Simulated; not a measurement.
# Mo2N2 at 9 levels of theory: results, times and hardware

Mo2N2 has 4 atoms, and is taken here as neutral and with spin multiplicity 3, which need not be its ground state. A run at the RPA@PBE/def2-TZVP level (142 basis functions) took 3.4 s, on 4 threads of an Arm Neoverse V2, building on an earlier run. Every run below took under a minute.

Neighbour distances: Mo–Mo 2.33 Å, Mo–N 1.66 to 2.78 Å. Single points, run with an electronic-structure code. Settings: def2-TZVP (142 functions); unrestricted; no search from other starts; core potential; started from an earlier run. Each run used 4 threads of an Arm Neoverse V2.

| Method | Energy (hartree) | Correlation energy (hartree) | Wall time | Notes |
| --- | --- | --- | --- | --- |
| BLYP-D4 | −245.87299 | – | 2.2 s |  |
| PBE-D4 | −245.85907 | – | 1.9 s |  |
| r²SCAN-D4 | −245.90310 | – | 4.4 s |  |
| HF | −243.85180 | – | 3.1 s |  |
| B3LYP-D4 | −245.92564 | – | 6.0 s |  |
| PBE0-D4 | −245.71913 | – | 6.0 s |  |
| r²SCAN0-D4 | −245.73959 | – | 14 s |  |
| B2PLYP | −245.59876 | – | 9.5 s | 2 frozen orbitals |
| RPA@PBE | −245.56458 | −1.85730 | 3.4 s | 2 frozen orbitals |

No ratio to PBE-D4 is drawn for the higher levels, because of a start from an earlier run. ⟨S²⟩ of the unrestricted determinant reaches 5.05, against 2.00 for a pure spin state.

The RPA@PBE run was launched with `dft run in.yaml --threads 4 --pin off --events-out ev --progress --plain --max-ram 3916MiB`.

Each time is the wall time of a single run on a shared host, where other jobs can slow it. The times of the program are those of a development build of December 2026. Results belong to these settings; their convergence is not shown here.
